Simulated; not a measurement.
# Ti2H2O4 at 3 levels of theory: results, times and hardware

Ti2H2O4 has 8 atoms, and is taken here with a charge of −1 and with spin multiplicity 2. A geometry optimisation at the PBE0-D4/def2-TZVPPD level (328 basis functions) took 9.0 min, on 4 threads of an Intel Xeon Platinum 8259CL (Cascade Lake). Every run below took under ten minutes.

Neighbour distances at the start: Ti–Ti 2.72 Å, Ti–O 1.65 to 1.94 Å, Ti–H 1.81 Å, O–H 0.96 Å. Geometry optimisations, computed with an electronic-structure code. Settings: unrestricted.

| Method | Basis | Energy (hartree) | Wall time | Hardware |
| --- | --- | --- | --- | --- |
| PBE-D4 | def2-SVPD (176 functions) | −2000.26383 | 2.0 min | 4 threads, Arm Neoverse N1 |
| HF | def2-SVPD (176 functions) | −1997.30325 | 4.8 min | 4 threads, Arm Neoverse N1 |
| PBE0-D4 | def2-TZVPPD (328 functions) | −2000.80313 | 9.0 min | 4 threads, Intel Xeon Platinum 8259CL (Cascade Lake) |

No ratio to PBE-D4/def2-SVPD is drawn for PBE0-D4/def2-TZVPPD, since the runs differ in hardware and settings.

The PBE0-D4/def2-TZVPPD run was launched with `dft run input.yaml --threads 4 --pin off --max-ram 10240MiB --backend cpu --events-out ev --progress --plain --runs-dir out`.

Each time is the wall time of a single run on a host shared with other jobs, which makes it rough. The program was a development build of December 2026, and later builds may differ in speed. Unless noted, its times include a search for a lower state from other starts. The results hold for the settings shown, and need not be converged.
